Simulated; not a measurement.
# The cost of calculations on K3

K3 has 3 atoms, and is taken here with a charge of −1 and with spin multiplicity 5, which need not be its ground state. A run at the CCSD(T)/def2-TZVPPD level (108 basis functions) took 7.5 s, on 4 threads of an Arm Neoverse V2, building on an earlier run.

No bond of normal length joins K, K and K, which come within 5.69 Å. Single points, run with an electronic-structure code. Settings: unrestricted; no search from other starts. Hardware for each run: 4 threads of an Arm Neoverse V2.

| Method | Basis | Energy (hartree) | Correlation energy (hartree) | Wall time | Notes |
| --- | --- | --- | --- | --- | --- |
| PBE | def2-TZVPD (108 functions) | −1799.09156 | – | 4.8 s | started from an earlier run |
| revPBE | def2-TZVPD (108 functions) | −1799.44342 | – | 5.5 s | started from an earlier run |
| r²SCAN | def2-TZVPD (108 functions) | −1799.63192 | – | 12 s | started from an earlier run |
| HF | STO-3G (39 functions) | −1778.93677 | – | 0.20 s |  |
| CAM-B3LYP | def2-TZVPD (108 functions) | −1799.80207 | – | 5.5 s | started from an earlier run |
| HSE06 | def2-TZVPD (108 functions) | −1799.21198 | – | 4.7 s | started from an earlier run |
| ωB97M-V | def2-TZVPD (108 functions) | −1799.64021 | – | 94 s | started from an earlier run |
| PBE-QIDH | def2-TZVPD (108 functions) | −1798.93850 | – | 2.9 s | 15 frozen orbitals; started from an earlier run |
| MP2 | def2-TZVPD (108 functions) | −1797.94879 | −0.47532 | 0.90 s | 15 frozen orbitals; started from an earlier run |
| RPA@PBE | def2-TZVPD (108 functions) | −1798.23724 | −0.78054 | 3.1 s | 15 frozen orbitals; started from an earlier run |
| CCSD(T) | def2-TZVPPD (108 functions) | −1797.99366 | −0.52018 | 7.5 s | 15 frozen orbitals; started from an earlier run |

No ratio to PBE/def2-TZVPD is drawn for the higher levels, because of different settings or a start from an earlier run. The highest filled level lies above zero in at least one run, where the extra charge is then held only by the finite basis.

The CCSD(T)/def2-TZVPPD run was launched with `dft run in.yaml --threads 4 --pin off --events-out ev --progress --plain --max-ram 3916MiB`.

Each time is the wall time of a single run on a shared host, where other jobs can slow it. The program was a development build of December 2026, and later builds may differ in speed. Results belong to these settings; their convergence is not shown here.
